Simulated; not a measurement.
# How long does HSE06 take for C74H42?

The system is a wire of composition C74H42. A run at the HSE06 level (116 atoms, 1×1×2 k mesh) took 46 s, on one NVIDIA GB200 GPU and 8 threads of an Arm Neoverse V2.

Cell: 116 atoms, edges of 20.200, 20.200 and 6.155 Å, angles of 90°. Single point with forces, populations and analysis of states, computed with an electronic-structure code. Settings: plane waves to 420 eV with PAW; a 1×1×2 k mesh; no spin polarisation. HSE06 took 46 s on one NVIDIA GB200 GPU and 8 threads of an Arm Neoverse V2. Result: gap 3.80 eV, largest force 0.425 eV/Å.

Starting cell: 116 atoms, edges of 20.200, 20.200 and 6.155 Å, angles of 90°. Its atoms' positions may differ from those above. Relaxation of the atoms, run with an electronic-structure code. Further output: populations. Settings: plane waves to 420 eV with PAW; a 1×1×3 k mesh; no spin polarisation. PBEsol took 6.7 s on one NVIDIA GB200 GPU and 8 threads of an Arm Neoverse V2. Result: gap 3.03 eV.

The HSE06 run was launched with `dft run in.yaml --threads 8 --pin off --max-ram 118750MiB --runs-dir r --events-out ev --progress --plain --backend cuda --devices 0, --max-vram 170GiB`.

Times are wall-clock times, each measured once on a shared host, where other jobs can slow it. Other jobs may have used the GPU too. The program was a development build of December 2026, and later builds may differ in speed. Gaps lie between the cell's highest filled and lowest empty level on the k mesh. The results hold for the settings shown, and need not be converged.
